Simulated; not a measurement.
# What HF and r²SCAN cost for CH4AlBNa

CH4AlBNa has 8 atoms, and is taken here as neutral and with spin multiplicity 2. A run at the r²SCAN-D4/def2-SVP level (81 basis functions) took 6.3 s, on 1 thread of an Arm Neoverse V1.

Neighbour distances include: Na–Al 2.82 Å, Al–C 1.92 Å, Na–C 2.38 Å, Na–B 2.63 Å. Single points, computed with an electronic-structure code. Settings: unrestricted. Each one ran with 1 thread of an Arm Neoverse V1.

| Method | Basis | Energy (hartree) | Wall time | Notes |
| --- | --- | --- | --- | --- |
| r²SCAN-D4 | def2-SVP (81 functions) | −469.73781 | 6.3 s | no search from other starts |
| HF | STO-3G (32 functions) | −462.83474 | 0.43 s |  |

No ratio is drawn from the two times, since the runs differ in settings.

The r²SCAN-D4/def2-SVP run was launched with `dft run input.yaml --threads 1 --pin off --max-ram 2610MiB --events-out events.jsonl --progress --plain --runs-dir runs`.

Times are wall-clock times, each measured once on a shared host, where other jobs can slow it. The program was a development build of December 2026, and later builds may differ in speed. Unless noted, its times include a search for a lower state from other starts. Results belong to these settings; their convergence is not shown here.
